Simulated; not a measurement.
# How long does RPA@PBE take for C14H18F6MnO6?

C14H18F6MnO6 has 45 atoms, and is taken here as neutral and with spin multiplicity 2. A run at the RPA@PBE/def2-SVP level (485 basis functions) finished in 15 s, on one NVIDIA H100 GPU and 2 threads of an AMD EPYC 7R13 (Zen 3), building on an earlier run.

Neighbour distances include: Mn–O 1.86 to 2.09 Å, C–F 1.35 to 1.37 Å, C–O 1.29 to 1.44 Å, C–C 1.40 to 1.52 Å. Single points, run with an electronic-structure code. Settings: unrestricted; no search from other starts. Hardware for each run: one NVIDIA H100 GPU and 2 threads of an AMD EPYC 7R13 (Zen 3).

| Method | Basis | Energy (hartree) | Correlation energy (hartree) | Wall time | Notes |
| --- | --- | --- | --- | --- | --- |
| LDA | def2-TZVP (959 functions) | −2732.25451 | – | 8.5 s | density fitting; started from an earlier run |
| PBE-D4 | def2-TZVP (959 functions) | −2744.61212 | – | 11 s | density fitting; started from an earlier run |
| B97M-V | def2-TZVP (959 functions) | −2745.91949 | – | 20 s | density fitting; started from an earlier run |
| r²SCAN-D4 | def2-TZVP (959 functions) | −2745.74614 | – | 12 s | density fitting; started from an earlier run |
| HF | STO-3G (166 functions) | −2703.23395 | – | 4.2 s |  |
| PBE0-D4 | def2-TZVP (959 functions) | −2744.60464 | – | 22 s | density fitting; started from an earlier run |
| r²SCAN0-D4 | def2-TZVP (959 functions) | −2745.45248 | – | 23 s | density fitting; started from an earlier run |
| MP2 | def2-SVP (485 functions) | −2739.25324 | −4.39857 | 17 s | 31 frozen orbitals; started from an earlier run |
| RPA@PBE | def2-SVP (485 functions) | −2741.33016 | −6.94308 | 15 s | 31 frozen orbitals; started from an earlier run |

No ratio to PBE-D4/def2-TZVP is drawn for the higher levels, because of different settings or a start from an earlier run. ⟨S²⟩ of the unrestricted determinant reaches 3.00, against 0.75 for a pure spin state.

The RPA@PBE/def2-SVP run was launched with `dft run in.yaml --threads 2 --pin off --events-out ev --progress --plain --max-ram 31744MiB --backend cuda --devices 0, --max-vram 18GiB`.

Times are wall-clock times, each measured once on a host shared with other jobs, which makes it rough. Other jobs may have used the GPU too. The times of the program are those of a development build of December 2026. The results hold for the settings shown, and need not be converged.
